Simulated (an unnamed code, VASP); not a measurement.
# The cost of calculations on KScS2

The system is a crystal of composition KScS2. A relaxation of cell and atoms at the r²SCAN+rVV10 level (8 atoms, 6×6×6 k mesh) finished in 36 s in the unnamed code, on 4 threads of an Arm Neoverse V2.

Starting cell: 8 atoms, space group I4_1/amd, edges of 6.908 Å, angles of 132.1°, 132.1° and 70.1°, 22.27 Å³ per atom. Relaxation of cell and atoms, run with the unnamed code. Settings: plane waves to 500 eV with PAW; a 6×6×6 k mesh; no spin polarisation. r²SCAN+rVV10 took 36 s on 4 threads of an Arm Neoverse V2. Result: relaxed volume 22.72 Å³/atom, gap 1.78 eV.

The cell is the same as at the start above. Single point with forces, stress and fields on a grid, computed with VASP 6.6.1. Settings: plane waves to 520 eV with PAW (K_sv, S, Sc_sv); a 6×6×6 k mesh; no spin polarisation; PBEsol with 1 MPI rank on an Intel Xeon. Result: gap 1.37 eV, pressure 0.2 GPa, largest force 0.015 eV/Å.

The r²SCAN+rVV10 run was launched with `dft run input.yaml --threads 4 --pin off --max-ram 4608MiB --backend cpu --events-out ev --progress --plain --runs-dir out`.

Times are wall-clock times, each measured once on a host shared with other jobs, which makes it rough. The unnamed code was a development build of December 2026, and later builds may differ in speed. Gaps are read on the k mesh, which can miss the band edges. Results belong to these settings; their convergence is not shown here.
